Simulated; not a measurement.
# How long does r²SCAN take for BeTi3?

The system is a crystal of composition BeTi3. A relaxation of cell and atoms at the r²SCAN level (8 atoms, 8×8×8 k mesh) finished in 72 s, on 1 thread of a virtual AMD Turin (Zen 5). Every run below took under five minutes.

Starting cell: 8 atoms, space group Pm-3n, edges of 4.950 Å, angles of 90°, 15.16 Å³ per atom. Relaxations of cell and atoms, computed with an electronic-structure code. Settings: an 8×8×8 k mesh; no spin polarisation.

| Method | Basis | Relaxed volume (Å³/atom) | Gap (eV) | Wall time | Hardware | Notes |
| --- | --- | --- | --- | --- | --- | --- |
| PBE | PAW, 420 eV | 14.98 | none | 28 s | 1 thread, Intel Xeon 6975P-C (Granite Rapids) |  |
| r²SCAN | PAW, 500 eV | 14.91 | none | 72 s | 1 thread, virtual AMD Turin (Zen 5) | also fields on a grid |

No cost ratio is given, since the runs differ in hardware and settings.

The r²SCAN run was launched with `dft run input.yaml --threads 1 --pin off --max-ram 3072MiB --backend cpu --events-out ev --progress --plain --runs-dir out`.

Each time is the wall time of a single run on a shared host, where other jobs can slow it. The program was a development build of December 2026, and later builds may differ in speed. The results hold for the settings shown, and need not be converged.
